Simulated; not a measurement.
# Ge2Cl at 2 levels of theory: results, times and hardware

The system is a crystal of composition Ge2Cl. A run at the r²SCAN level (6 atoms, 12×12×12 k mesh) needed 4.6 min, on 1 thread of an Intel Xeon at 2.5 GHz (Skylake/Cascade Lake).

Cell: 6 atoms, space group R-3m, edges of 12.044 Å, angles of 19.7°, 29.02 Å³ per atom. Single points with forces and stress, computed with an electronic-structure code. Settings: a 12×12×12 k mesh; no spin polarisation. Each run used 1 thread of an Intel Xeon at 2.5 GHz (Skylake/Cascade Lake).

| Method | Basis | Gap (eV) | Pressure (GPa) | Largest force (eV/Å) | Wall time | Notes |
| --- | --- | --- | --- | --- | --- | --- |
| PBE | PAW, 420 eV | none | 0.0 | 0.002 | 10 min | also bands on a path, DOS, Bader charges, populations and fields on a grid |
| r²SCAN | PAW, 500 eV | 0.35 | −2.1 | 0.320 | 4.6 min |  |

No cost ratio is given, since the runs differ in settings.

The r²SCAN run was launched with `dft run input.yaml --threads 1 --pin off --max-ram 2560MiB --backend cpu --events-out ev --progress --plain --runs-dir out`.

Each time is the wall time of a single run on a shared host, where other jobs can slow it. The times of the program are those of a development build of December 2026. Gaps are read on the k mesh, which can miss the band edges. The results hold for the settings shown, and need not be converged.
